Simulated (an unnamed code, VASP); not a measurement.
# LuCdH5: results and run times by method

The system is a crystal of composition LuCdH5. A relaxation of cell and atoms at the r²SCAN+rVV10 level (7 atoms, 8×8×4 k mesh) needed 36 min in VASP, with 1 MPI rank on an AMD EPYC (Zen 5).

Starting cell: 7 atoms, space group P4/mmm, edges of 3.296, 3.296 and 5.581 Å, angles of 90°, 8.66 Å³ per atom. Relaxation of cell and atoms, run with VASP 6.6.1. Settings: plane waves to 660 eV with PAW (Cd, H, Lu); an 8×8×4 k mesh; no spin polarisation. r²SCAN+rVV10 took 36 min with 1 MPI rank on an AMD EPYC (Zen 5). Result: relaxed volume 8.87 Å³/atom, no gap.

The time of r²SCAN+rVV10 includes a first relaxation with PBE, which took 7.2 min.

Starting cell: 7 atoms, space group P1, edges of 3.654, 3.619 and 4.470 Å, angles of 89.3°, 90.9° and 89.4°, 8.44 Å³ per atom. Relaxation of cell and atoms, run with the unnamed code. Further output: fields on a grid. Settings: plane waves to 420 eV with PAW; a 6×6×4 k mesh; no spin polarisation; PBEsol on 4 threads of an Arm Neoverse V1. Result: relaxed volume 8.69 Å³/atom, no gap.

Each step of the r²SCAN+rVV10 run was launched with `mpirun -np 1 vasp_std > vasp.out`.

Each time is the wall time of a single run on a host shared with other jobs, which makes it rough. The unnamed code was a development build of December 2026. Results belong to these settings; their convergence is not shown here.
